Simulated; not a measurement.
# KBNH3 at 2 levels of theory: results, times and hardware

KBNH3 has 6 atoms, and is taken here as neutral and with spin multiplicity 3, which need not be its ground state. A run at the PBE0/def2-TZVPD level (137 basis functions) took 33 s, on 1 thread of an Arm Neoverse V1. Every run below took under a minute.

Neighbour distances include: K–N 2.46 Å, K–B 2.90 Å, B–N 1.38 Å, K–H 2.52 Å. Single point, computed with an electronic-structure code. Settings: def2-TZVPD (137 functions); unrestricted. PBE0 took 33 s on 1 thread of an Arm Neoverse V1. Result: energy −680.97199 hartree.

Another geometry was used too. Neighbour distances include: K–N 2.34 Å, K–B 2.71 Å, B–N 1.37 Å, K–H 2.28 Å. Single point, computed with an electronic-structure code. Settings: def2-SVP (67 functions); unrestricted; no search from other starts. r²SCAN-D4 took 11 s on 1 thread of an Arm Neoverse V1. Result: energy −680.98331 hartree.

The PBE0/def2-TZVPD run was launched with `dft run input.yaml --threads 1 --pin off --max-ram 2610MiB --events-out events.jsonl --progress --plain --runs-dir runs`.

Times are wall-clock times, each measured once on a shared host, where other jobs can slow it. The program was a development build of December 2026, and later builds may differ in speed. Unless noted, its times include a search for a lower state from other starts. The results hold for the settings shown, and need not be converged.
